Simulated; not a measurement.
# What r²SCAN and CCSD(T) cost for C4H2Na

C4H2Na has 7 atoms, and is taken here with a charge of −1 and with spin multiplicity 1. A run at the CCSD(T)/def2-SVPD level (114 basis functions) needed 14 s, on 2 threads of an Arm Neoverse V1.

Neighbour distances: Na–C 2.34 to 2.65 Å, C–C 1.25 to 1.45 Å, C–H 1.11 Å. Single points, run with an electronic-structure code. Each run used 2 threads of an Arm Neoverse V1.
- MP2 (def2-TZVPPD, 217 functions; 5 frozen orbitals): 5.7 s; energy −315.21639 hartree, correlation energy −0.81216 hartree
- CCSD(T) (def2-SVPD, 114 functions; 5 frozen orbitals): 14 s; energy −314.78994 hartree, correlation energy −0.61189 hartree

No cost ratio is given, since the runs differ in settings.

Another geometry was used too. Neighbour distances: Na–C 2.22 to 2.64 Å, C–C 1.23 to 1.43 Å, C–H 1.12 to 1.13 Å. Single point, run with an electronic-structure code. Settings: def2-SVPD (114 functions); no search from other starts. r²SCAN-D4 took 2.3 s on 2 threads of an Arm Neoverse V1. Result: energy −315.51042 hartree.

The CCSD(T)/def2-SVPD run was launched with `dft run input.yaml --threads 2 --pin off --max-ram 4350MiB --events-out events.jsonl --progress --plain --runs-dir runs`.

Each time is the wall time of a single run on a shared host, where other jobs can slow it. The times of the program are those of a development build of December 2026. Unless noted, its times include a search for a lower state from other starts. The results hold for the settings shown, and need not be converged.
